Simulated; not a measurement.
# How long does CCSD(T) take for MgZn2?

MgZn2 has 3 atoms, and is taken here with a charge of +1 and with spin multiplicity 4, which need not be its ground state. A run at the CCSD(T)/def2-TZVPP level (160 basis functions) took 36 s, on 4 threads of an Arm Neoverse V1, building on an earlier run. Every run below took under a minute.

Neighbour distances: Zn–Zn 2.61 Å. No bond of normal length joins Mg and Zn2, which come within 3.67 Å. Single points, computed with an electronic-structure code. Settings: unrestricted; no search from other starts. Each one ran with 4 threads of an Arm Neoverse V1.

| Method | Basis | Energy (hartree) | Correlation energy (hartree) | Wall time | Notes |
| --- | --- | --- | --- | --- | --- |
| PBE | def2-TZVP (128 functions) | −3757.87374 | – | 1.8 s | started from an earlier run |
| revPBE | def2-TZVP (128 functions) | −3758.25593 | – | 1.9 s | started from an earlier run |
| r²SCAN | def2-TZVP (128 functions) | −3758.47103 | – | 4.0 s | started from an earlier run |
| HF | STO-3G (45 functions) | −3711.84075 | – | 1.9 s |  |
| BHLYP | def2-TZVP (128 functions) | −3758.45042 | – | 2.9 s | started from an earlier run |
| LC-ωPBE | def2-TZVP (128 functions) | −3757.96637 | – | 3.4 s | started from an earlier run |
| r²SCANh | def2-TZVP (128 functions) | −3758.43854 | – | 5.5 s | started from an earlier run |
| MP2 | def2-TZVP (128 functions) | −3755.89601 | −0.94863 | 1.6 s | 19 frozen orbitals; started from an earlier run |
| RPA@PBE | def2-TZVP (128 functions) | −3756.13124 | −1.26009 | 2.8 s | 19 frozen orbitals; started from an earlier run |
| CCSD(T) | def2-TZVPP (160 functions) | −3756.01182 | −1.06431 | 36 s | 19 frozen orbitals; started from an earlier run |

No ratio to PBE/def2-TZVP is drawn for the higher levels, because of different settings or a start from an earlier run. ⟨S²⟩ of the unrestricted determinant reaches 6.57, against 3.75 for a pure spin state.

The CCSD(T)/def2-TZVPP run was launched with `dft run in.yaml --threads 4 --pin off --events-out ev --progress --plain --max-ram 3916MiB`.

Times are wall-clock times, each measured once on a shared host, where other jobs can slow it. The times of the program are those of a development build of December 2026. The results hold for the settings shown, and need not be converged.
